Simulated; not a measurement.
# The cost of calculations on CH3S2

CH3S2 has 6 atoms, and is taken here with a charge of +1 and with spin multiplicity 1. A run at the CCSD(T)/def2-TZVPP level (157 basis functions) finished in 10 s, on 2 threads of an Intel Xeon Platinum 8488C (Sapphire Rapids).

Neighbour distances: C–S 1.66 Å, S–H 1.35 Å, C–H 1.09 Å. Single points, computed with an electronic-structure code. Settings: def2-TZVPP (157 functions). Each run used 2 threads of an Intel Xeon Platinum 8488C (Sapphire Rapids).
- PBE-D4: 1.0 s; energy −835.64683 hartree
- r²SCAN-D4: 1.8 s; energy −835.95544 hartree
- B3LYP-D4: 1.4 s; energy −836.07514 hartree
- PBE0-D4: 1.4 s; energy −835.70808 hartree, HOMO–LUMO gap 5.35 eV
- ωB97M-V: 3.5 s; energy −835.96366 hartree
- CCSD(T) (11 frozen orbitals): 10 s; energy −834.99676 hartree, correlation energy −0.56795 hartree

With matching settings and hardware, r²SCAN-D4 took about 1.8 times as long as PBE-D4, ωB97M-V about 3.5 times and CCSD(T) about 10 times.

The CCSD(T) run was launched with `dft run in.yaml --threads 2 --pin off --events-out ev --progress --plain --max-ram 4352MiB`.

Each time is the wall time of a single run on a shared host, where other jobs can slow it. The program was a development build of December 2026, and later builds may differ in speed. Unless noted, its times include a search for a lower state from other starts. Results belong to these settings; their convergence is not shown here.
